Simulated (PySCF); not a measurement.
# C5H8F4O at 2 levels of theory: results, times and hardware

C5H8F4O (SMILES CC(C)OC(F)C(F)(F)F) has 18 atoms, and is taken here as neutral and with spin multiplicity 1. An NMR calculation at the PBE0/pcSseg-1 level (210 basis functions) took 98 s in PySCF, on 1 thread of an Intel Xeon at 2.5 GHz. Every run below took under five minutes.

Neighbour distances: C–F 1.32 to 1.37 Å, C–O 1.35 to 1.43 Å, C–C 1.51 to 1.53 Å, C–H 1.10 to 1.11 Å. NMR calculations, computed with PySCF 2.14.0 (with in-house routines). Settings: pcSseg-1 (210 functions); density fitting. Each run used 1 thread of an Intel Xeon at 2.5 GHz.
- CAM-B3LYP: 1.8 min; mean C shielding 108.6 ppm, mean H shielding 29.25 ppm, HOMO–LUMO gap 12.35 eV
- PBE0 (continuum solvent, chloroform): 98 s; mean C shielding 111.9 ppm, mean H shielding 29.11 ppm, HOMO–LUMO gap 10.26 eV

No ratio is drawn from the two times, since the runs differ in settings.

Times are wall-clock times, each measured once on a shared host, where other jobs can slow it. Results belong to these settings; their convergence is not shown here.
